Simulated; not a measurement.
How long does CCSD(T) take for SiPH3F?

SiPH3F (SMILES F[SiH2][PH-]) has 6 atoms, and is taken here with a charge of −1 and with spin multiplicity 1. A run at the CCSD(T)/def2-SVPD level (95 basis functions) took 3.9 s, on 1 thread of an Intel Xeon 6975P-C (Granite Rapids). Every run below took under ten seconds.

Neighbour distances: Si–P 2.17 Å, Si–F 1.73 Å, P–H 1.45 Å, Si–H 1.52 Å. Single points, run with an electronic-structure code. Each run used 1 thread of an Intel Xeon 6975P-C (Granite Rapids).

Method   Basis                        Energy (hartree)  Correlation energy (hartree)  HOMO–LUMO gap (eV)  Wall time  Notes
PBE0     def2-TZVPD (153 functions)   −732.30931        –                             4.76                3.3 s      also forces
MP2      def2-TZVPPD (187 functions)  −731.55101        −0.55121                      –                   2.9 s      11 frozen orbitals
CCSD(T)  def2-SVPD (95 functions)     −731.15269        −0.49406                      –                   3.9 s      11 frozen orbitals

No ratio to PBE0/def2-TZVPD is drawn for MP2/def2-TZVPPD or CCSD(T)/def2-SVPD, since the runs differ in settings.

Another geometry was used too. Neighbour distances: Si–P 2.14 Å, Si–F 1.65 Å, P–H 1.36 Å, Si–H 1.47 Å. Single point, run with an electronic-structure code. Settings: def2-SVPD (95 functions); no search from other starts. r²SCAN-D4 took 1.1 s on 1 thread of an Intel Xeon 6975P-C (Granite Rapids). Result: energy −732.22388 hartree, HOMO–LUMO gap 4.21 eV.

The highest filled level lies above zero in at least one run, where the extra charge is then held only by the finite basis.

The CCSD(T)/def2-SVPD run was launched with:
    dft run input.yaml --threads 1 --pin off --max-ram 2610MiB --events-out events.jsonl --progress --plain --runs-dir runs

Each time is the wall time of a single run on a host shared with other jobs, which makes it rough. The times of the program are those of a development build of December 2026. Unless noted, its times include a search for a lower state from other starts. The results hold for the settings shown, and need not be converged.
